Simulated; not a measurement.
# What PBE and PBE0 cost for C2H4CuNS

C2H4CuNS has 9 atoms, and is taken here with a charge of −1 and with spin multiplicity 2. A run at the PBE0-D4/def2-TZVPD level (241 basis functions) took 46 s, on 4 threads of an Arm Neoverse V1, building on an earlier run. Every run below took under a minute.

Neighbour distances include: Cu–S 2.14 Å, Cu–C 1.80 Å, C–N 1.18 to 1.41 Å, S–H 1.35 Å. Single points, run with an electronic-structure code. Settings: def2-TZVPD (241 functions); unrestricted; no search from other starts; started from an earlier run. Hardware for each run: 4 threads of an Arm Neoverse V1.

| Method | Energy (hartree) | Wall time |
| --- | --- | --- |
| PBE-D4 | −2171.61274 | 19 s |
| r²SCAN-D4 | −2172.06530 | 32 s |
| PBE0-D4 | −2171.63169 | 46 s |

No ratio to PBE-D4 is drawn for r²SCAN-D4 or PBE0-D4, because of a start from an earlier run. The highest filled level lies above zero in at least one run, where the extra charge is then held only by the finite basis.

The PBE0-D4 run was launched with `dft run in.yaml --threads 4 --pin off --events-out ev --progress --plain --max-ram 3916MiB`.

Times are wall-clock times, each measured once on a host shared with other jobs, which makes it rough. The times of the program are those of a development build of December 2026. The results hold for the settings shown, and need not be converged.
